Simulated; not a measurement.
# Ti27CN27H4O at 3 levels of theory: results, times and hardware

The system is a slab of composition Ti27CN27H4O. A run at the r²SCAN+rVV10 level (60 atoms, 3×3×1 k mesh) needed 9.7 s, on one NVIDIA H100 GPU and 4 threads of an AMD EPYC 7R13 (Zen 3). Every run below took under ten seconds.

Cell: 60 atoms, edges of 8.994, 8.994 and 19.740 Å, angles of 90°. Single points with forces, computed with an electronic-structure code. Settings: a 3×3×1 k mesh; no spin polarisation. Each run used one NVIDIA H100 GPU and 4 threads of an AMD EPYC 7R13 (Zen 3).
- PBEsol (plane waves to 420 eV with PAW): 5.8 s; no gap, largest force 2.512 eV/Å
- revPBE-D3(BJ) (plane waves to 420 eV with PAW): 3.8 s; no gap, largest force 2.485 eV/Å
- r²SCAN+rVV10 (plane waves to 500 eV with PAW): 9.7 s; no gap, largest force 2.267 eV/Å

No ratio to PBEsol is drawn for r²SCAN+rVV10, since the runs differ in settings. The forces show that the atoms are well away from equilibrium.

Times are wall-clock times, each measured once on a shared host, where other jobs can slow it. Other jobs may have used the GPU too. The times of the program are those of a development build of December 2026. Results belong to these settings; their convergence is not shown here.
